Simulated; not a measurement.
# What r²SCAN and PBE0 cost for CH6OZn

CH6OZn has 9 atoms, and is taken here as neutral and with spin multiplicity 1. A geometry optimisation at the PBE0/def2-SVP level (89 basis functions) needed 1.9 min, on 2 threads of an Arm Neoverse V1. Every run below took under five minutes.

Neighbour distances at the start: Zn–O 1.77 Å, Zn–H 1.53 Å, O–H 0.96 Å, C–H 1.09 to 1.10 Å. No bond of normal length joins ZnH2O and CH4, which come within 1.93 Å. Geometry optimisation, run with an electronic-structure code. Settings: def2-SVP (89 functions); unrestricted. PBE0 took 1.9 min on 2 threads of an Arm Neoverse V1. Result: energy −1895.60124 hartree, dipole 1.54 D.

Neighbour distances at the start: Zn–O 1.77 Å, Zn–H 1.55 Å, O–H 0.97 Å, C–H 1.10 to 1.11 Å. No bond of normal length joins ZnH2O and CH4, which come within 1.88 Å. Geometry optimisation, computed with an electronic-structure code. Settings: def2-SVP (89 functions). r²SCAN took 86 s on 2 threads of an AMD EPYC 7R43 (Zen 3). Result: energy −1895.90433 hartree, dipole 1.59 D.

The PBE0 run was launched with `dft run input.yaml --threads 2 --pin off --max-ram 3072MiB --backend cpu --events-out ev --progress --plain --runs-dir out`.

Times are wall-clock times, each measured once on a host shared with other jobs, which makes it rough. The times of the program are those of a development build of December 2026. Unless noted, its times include a search for a lower state from other starts. Results belong to these settings; their convergence is not shown here.
